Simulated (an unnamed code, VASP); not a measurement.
# What r²SCAN cost for Zr3S

The system is a crystal of composition Zr3S. A relaxation of cell and atoms at the r²SCAN level (8 atoms, 6×6×4 k mesh) needed 28 s in the unnamed code, on 2 threads of an AMD EPYC 9R45 (Zen 5).

Starting cell: 8 atoms, space group P6_322, edges of 5.905, 5.905 and 5.428 Å, angles of 90°, 90° and 120°, 20.49 Å³ per atom. Relaxation of cell and atoms, computed with the unnamed code. Settings: plane waves to 500 eV with PAW; a 6×6×4 k mesh; no spin polarisation. r²SCAN took 28 s on 2 threads of an AMD EPYC 9R45 (Zen 5). Result: relaxed volume 21.81 Å³/atom, no gap.

Starting cell: 8 atoms, space group P6_322, edges of 5.914, 5.914 and 5.459 Å, angles of 90°, 90° and 120°, 20.67 Å³ per atom. Relaxation of cell and atoms, run with VASP 6.6.1. Settings: plane waves to 500 eV with PAW (S, Zr_sv); a 6×6×4 k mesh; no spin polarisation; PBE. Result: relaxed volume 21.79 Å³/atom, no gap.

The r²SCAN run was launched with `dft run input.yaml --threads 2 --pin off --max-ram 5120MiB --backend cpu --events-out ev --progress --plain --runs-dir out`.

Times are wall-clock times, each measured once on a shared host, where other jobs can slow it. The unnamed code was a development build of December 2026, and later builds may differ in speed. Results belong to these settings; their convergence is not shown here.
